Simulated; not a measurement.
How long does CCSDTQ take for CHBGe?

CHBGe has 4 atoms, and is taken here as neutral and with spin multiplicity 3, which need not be its ground state. A run at the CCSDTQ/STO-3G level (29 basis functions) needed 51 s, on 1 thread of an Arm Neoverse V2. Every run below took under five minutes.

Neighbour distances: Ge–C 1.78 Å, B–Ge 1.84 Å, B–H 1.18 Å. Single points, computed with an electronic-structure code. Each one ran with 1 thread of an Arm Neoverse V2.

Method           Basis                   Energy (hartree)  Correlation energy (hartree)  Wall time  Notes
LDA              cc-pVDZ (60 functions)  −2136.41169       –                             8.5 s      unrestricted
PBE              cc-pVDZ (60 functions)  −2139.82721       –                             19 s       unrestricted
r²SCAN           cc-pVDZ (60 functions)  −2140.18264       –                             37 s       unrestricted
HF               cc-pVDZ (60 functions)  −2138.21027       –                             6.5 s      unrestricted
B3LYP            cc-pVDZ (60 functions)  −2140.27682       –                             9.5 s      unrestricted
PBE0             cc-pVDZ (60 functions)  −2139.87926       –                             6.0 s      unrestricted
ωB97M-V          cc-pVDZ (60 functions)  −2140.07348       –                             34 s       unrestricted
B2PLYP           cc-pVDZ (60 functions)  −2139.73219       –                             16 s       16 frozen orbitals; unrestricted
MP2              cc-pVDZ (60 functions)  −2155.56109       −0.24329                      9.0 s      16 frozen orbitals; restricted open-shell; scalar-relativistic; also forces
RPA@PBE          cc-pVDZ (60 functions)  −2138.60992       −0.47164                      25 s       16 frozen orbitals; unrestricted
MRCISD+Q(10,10)  cc-pVDZ (60 functions)  −2138.49368       –                             84 s       frozen core; restricted open-shell
CCSD(T)          cc-pVDZ (60 functions)  −2138.48258       −0.30300                      39 s       16 frozen orbitals; restricted open-shell
CCSDTQ           STO-3G (29 functions)   −2113.96656       −0.22455                      51 s       16 frozen orbitals; restricted open-shell

No ratio to PBE/cc-pVDZ is drawn for the higher levels, because of different settings or searches for a lower state. ⟨S²⟩ of the unrestricted determinant reaches 3.14, against 2.00 for a pure spin state. The T1 diagnostic reaches 0.087, so coupled cluster is less dependable here than usual.

The CCSDTQ/STO-3G run was launched with:
    dft run in.yaml --threads 1 --pin off --events-out ev --progress --plain --max-ram 2393MiB

Each time is the wall time of a single run on a shared host, where other jobs can slow it. The times of the program are those of a development build of December 2026. Unless noted, its times include a search for a lower state from other starts. Results belong to these settings; their convergence is not shown here.
